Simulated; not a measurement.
# ZrF2: results and run times by method

The system is a crystal of composition ZrF2. A relaxation of cell and atoms at the r²SCAN level (3 atoms, 8×8×8 k mesh) needed 11 s, on 1 thread of a virtual AMD Turin (Zen 5). Every run below took under a minute.

Starting cell: 3 atoms, space group Fm-3m, edges of 3.462 Å, angles of 60°, 9.78 Å³ per atom. Relaxation of cell and atoms, computed with an electronic-structure code. Settings: plane waves to 500 eV with PAW; an 8×8×8 k mesh; no spin polarisation. r²SCAN took 11 s on 1 thread of a virtual AMD Turin (Zen 5). Result: relaxed volume 12.84 Å³/atom, no gap.

Starting cell: 3 atoms, space group Fm-3m, edges of 3.480 Å, angles of 60°, 9.94 Å³ per atom. Relaxation of cell and atoms, run with an electronic-structure code. Settings: plane waves to 420 eV with PAW; an 8×8×8 k mesh; no spin polarisation. PBE took 6.1 s on 1 thread of an Intel Xeon Platinum 8488C (Sapphire Rapids). Result: relaxed volume 13.20 Å³/atom, no gap.

The r²SCAN run was launched with `dft run input.yaml --threads 1 --pin off --max-ram 2560MiB --backend cpu --events-out ev --progress --plain --runs-dir out`.

Each time is the wall time of a single run on a shared host, where other jobs can slow it. The times of the program are those of a development build of December 2026. Results belong to these settings; their convergence is not shown here.
